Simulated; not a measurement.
# Cs2Ga2Sn at 2 levels of theory: results, times and hardware

The system is a crystal of composition Cs2Ga2Sn. A run at the r²SCAN level (10 atoms, 6×6×6 k mesh) finished in 93 s, on 1 thread of an AMD EPYC 9R45 (Zen 5). Every run below took under five minutes.

Starting cell: 10 atoms, space group Ibam, edges of 8.370 Å, angles of 130.6°, 71.3° and 132.1°, 32.37 Å³ per atom. Relaxation of cell and atoms, computed with an electronic-structure code. Settings: plane waves to 420 eV with PAW; a 3×3×3 k mesh; no spin polarisation. PBE took 38 s on 1 thread of an AMD EPYC 9R45 (Zen 5). Result: relaxed volume 44.86 Å³/atom, no gap.

Another cell: 10 atoms, space group Ibam, edges of 9.512 Å, angles of 126.8°, 70.3° and 137.7°, 45.55 Å³ per atom. Single point with forces and stress, computed with an electronic-structure code. Settings: plane waves to 500 eV with PAW; a 6×6×6 k mesh; no spin polarisation. r²SCAN took 93 s on 1 thread of an AMD EPYC 9R45 (Zen 5). Result: no gap, pressure −0.5 GPa, largest force 0.215 eV/Å.

The r²SCAN run was launched with `dft run input.yaml --threads 1 --pin off --max-ram 2560MiB --backend cpu --events-out ev --progress --plain --runs-dir out`.

Each time is the wall time of a single run on a host shared with other jobs, which makes it rough. The program was a development build of December 2026, and later builds may differ in speed. Results belong to these settings; their convergence is not shown here.
